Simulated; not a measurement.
# How long does CCSD(T) take for C4H7ClF2?

C4H7ClF2 (SMILES CC(C)(Cl)C(F)F) has 14 atoms, and is taken here as neutral and with spin multiplicity 1. A run at the CCSD(T)/def2-SVP level (137 basis functions) needed 32 s, on 4 threads of an Arm Neoverse V1.

Neighbour distances: C–Cl 1.83 Å, C–F 1.35 to 1.37 Å, C–C 1.52 to 1.53 Å, C–H 1.10 to 1.11 Å. Single points, computed with an electronic-structure code. Each one ran with 4 threads of an Arm Neoverse V1.
- MP2 (def2-TZVPP, 326 functions; 11 frozen orbitals): 9.3 s; energy −815.46927 hartree, correlation energy −1.37646 hartree
- CCSD(T) (def2-SVP, 137 functions; 11 frozen orbitals): 32 s; energy −814.67296 hartree, correlation energy −1.15803 hartree

No cost ratio is given, since the runs differ in settings.

Another geometry was used too. Neighbour distances: C–Cl 1.80 Å, C–F 1.35 to 1.36 Å, C–C 1.52 to 1.53 Å, C–H 1.09 to 1.10 Å. Single point, run with an electronic-structure code. Settings: def2-SVP (137 functions); no search from other starts. r²SCAN-D4 took 1.9 s on 4 threads of an Arm Neoverse V1. Result: energy −815.91786 hartree.

The CCSD(T)/def2-SVP run was launched with `dft run input.yaml --threads 4 --pin off --max-ram 7830MiB --events-out events.jsonl --progress --plain --runs-dir runs`.

Each time is the wall time of a single run on a shared host, where other jobs can slow it. The program was a development build of December 2026, and later builds may differ in speed. Unless noted, its times include a search for a lower state from other starts. The results hold for the settings shown, and need not be converged.
